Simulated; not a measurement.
# CH6AlBSSe: results and run times by method

CH6AlBSSe (SMILES C[Se][AlH][BH]S) has 11 atoms, and is taken here as neutral and with spin multiplicity 1. A run at the CCSD(T)/def2-TZVPP level (278 basis functions) took 3.7 min, on 4 threads of an Intel Xeon Platinum 8488C (Sapphire Rapids). Every run below took under five minutes.

Neighbour distances include: Al–Se 2.31 Å, C–Se 1.96 Å, B–S 1.77 Å, Al–B 2.11 Å. Single points, computed with an electronic-structure code. Hardware for each run: 4 threads of an Intel Xeon Platinum 8488C (Sapphire Rapids).

| Method | Basis | Energy (hartree) | Correlation energy (hartree) | HOMO–LUMO gap (eV) | Dipole (D) | Wall time | Notes |
| --- | --- | --- | --- | --- | --- | --- | --- |
| PBE-D4 | def2-TZVPP (278 functions) | −3108.06441 | – | 2.85 | 1.62 | 3.7 s | also forces |
| r²SCAN-D4 | def2-TZVPP (278 functions) | −3108.72102 | – | 3.28 | 1.59 | 6.0 s | also forces |
| B3LYP-D4 | def2-TZVPP (278 functions) | −3108.92958 | – | 4.36 | 1.50 | 8.5 s | also forces |
| PBE0-D4 | def2-TZVPP (278 functions) | −3108.21185 | – | 4.72 | – | 4.9 s |  |
| ωB97X-V | def2-TZVPP (278 functions) | −3108.48896 | – | 8.98 | – | 10 s |  |
| B2PLYP | def2-TZVPP (278 functions) | −3108.13606 | – | – | – | 9.0 s | 21 frozen orbitals |
| MP2 | def2-QZVPP (523 functions) | −3106.64100 | −1.14510 | – | – | 38 s | 21 frozen orbitals |
| CCSD(T) | def2-TZVPP (278 functions) | −3106.32395 | −0.89613 | – | – | 3.7 min | 21 frozen orbitals |

With matching settings and hardware, r²SCAN-D4/def2-TZVPP took about 1.6 times as long as PBE-D4/def2-TZVPP, and B3LYP-D4/def2-TZVPP about 2.3 times. No ratio to PBE-D4/def2-TZVPP is drawn for the other higher levels, since the runs differ in settings.

The CCSD(T)/def2-TZVPP run was launched with `dft run in.yaml --threads 4 --pin off --events-out ev --progress --plain --max-ram 10444MiB`.

Times are wall-clock times, each measured once on a host shared with other jobs, which makes it rough. The times of the program are those of a development build of December 2026. Unless noted, its times include a search for a lower state from other starts. The results hold for the settings shown, and need not be converged.
